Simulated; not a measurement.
# GaAlSiH4: results and run times by method

GaAlSiH4 has 7 atoms, and is taken here as neutral and with spin multiplicity 1. A run at the r²SCAN-D4/def2-SVP level (88 basis functions) took 6.0 s, on 1 thread of an Arm Neoverse N1. Every run below took under ten seconds.

Neighbour distances: Ga–Si 2.75 Å, Ga–Al 2.75 Å, Al–Si 2.62 Å, Al–H 1.55 to 1.73 Å. Single points, run with an electronic-structure code. Each run used 1 thread of an Arm Neoverse N1.
- r²SCAN-D4 (def2-SVP, 88 functions; no search from other starts): 6.0 s; energy −2458.55625 hartree, HOMO–LUMO gap 0.91 eV
- HF (STO-3G, 40 functions): 4.5 s; energy −2427.52505 hartree

No cost ratio is given, since the runs differ in settings.

The r²SCAN-D4/def2-SVP run was launched with `dft run input.yaml --threads 1 --pin off --max-ram 2610MiB --events-out events.jsonl --progress --plain --runs-dir runs`.

Times are wall-clock times, each measured once on a host shared with other jobs, which makes it rough. The times of the program are those of a development build of December 2026. Unless noted, its times include a search for a lower state from other starts. The results hold for the settings shown, and need not be converged.
